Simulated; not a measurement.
# AgCu32Cl32: results and run times by method

The system is a supercell of composition AgCu32Cl32 with a charge of +1 per cell. A run at the HSE06 level (65 atoms, 1×1×1 shifted k mesh) took 31 s, on one NVIDIA GB200 GPU and 8 threads of an Arm Neoverse V2. Every run below took under a minute.

Cell: 65 atoms, edges of 10.579 Å, angles of 90°, 18.22 Å³ per atom. Single point with forces, populations and analysis of states, computed with an electronic-structure code. Settings: plane waves to 420 eV with PAW; a 1×1×1 shifted k mesh; no spin polarisation; symmetry off. HSE06 took 31 s on one NVIDIA GB200 GPU and 8 threads of an Arm Neoverse V2. Result: gap 2.38 eV, largest force 0.468 eV/Å.

Starting cell: 65 atoms, edges of 10.579 Å, angles of 90°, 18.22 Å³ per atom. Its atoms' positions may differ from those above. Relaxation of the atoms, run with an electronic-structure code. Further output: populations. Settings: plane waves to 420 eV with PAW; a 1×1×1 shifted k mesh; no spin polarisation; symmetry off. PBEsol took 32 s on one NVIDIA GB200 GPU and 8 threads of an Arm Neoverse V2. Result: gap 0.94 eV.

The HSE06 run was launched with `dft run in.yaml --threads 8 --pin off --max-ram 118750MiB --runs-dir r --events-out ev --progress --plain --backend cuda --devices 0, --max-vram 170GiB`.

Each time is the wall time of a single run on a host shared with other jobs, which makes it rough. Other jobs may have used the GPU too. The program was a development build of December 2026, and later builds may differ in speed. Gaps lie between the cell's highest filled and lowest empty level on the k mesh. The results hold for the settings shown, and need not be converged.
